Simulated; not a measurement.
# Sc2Ga4N: results and run times by method

The system is a crystal of composition Sc2Ga4N. A run at the r²SCAN level (14 atoms, 12×12×2 k mesh) took 59 s, on 1 thread of an Intel Xeon 6975P-C (Granite Rapids). Every run below took under a minute.

Cell: 14 atoms, space group P6_3/mmc, edges of 3.262, 3.262 and 26.533 Å, angles of 90°, 90° and 120°, 17.47 Å³ per atom. Single points with forces and stress, computed with an electronic-structure code. Settings: no spin polarisation. Hardware for each run: 1 thread of an Intel Xeon 6975P-C (Granite Rapids).
- PBE (plane waves to 420 eV with PAW; 6×6×1 mesh): 6.8 s; no gap, pressure 0.2 GPa, largest force 0.178 eV/Å
- r²SCAN (plane waves to 500 eV with PAW; 12×12×2 mesh): 59 s; no gap, pressure −2.0 GPa, largest force 0.239 eV/Å

No ratio is drawn from the two times, since the runs differ in settings.

The r²SCAN run was launched with `dft run input.yaml --threads 1 --pin off --max-ram 2560MiB --backend cpu --events-out ev --progress --plain --runs-dir out`.

Each time is the wall time of a single run on a host shared with other jobs, which makes it rough. The program was a development build of December 2026, and later builds may differ in speed. Results belong to these settings; their convergence is not shown here.
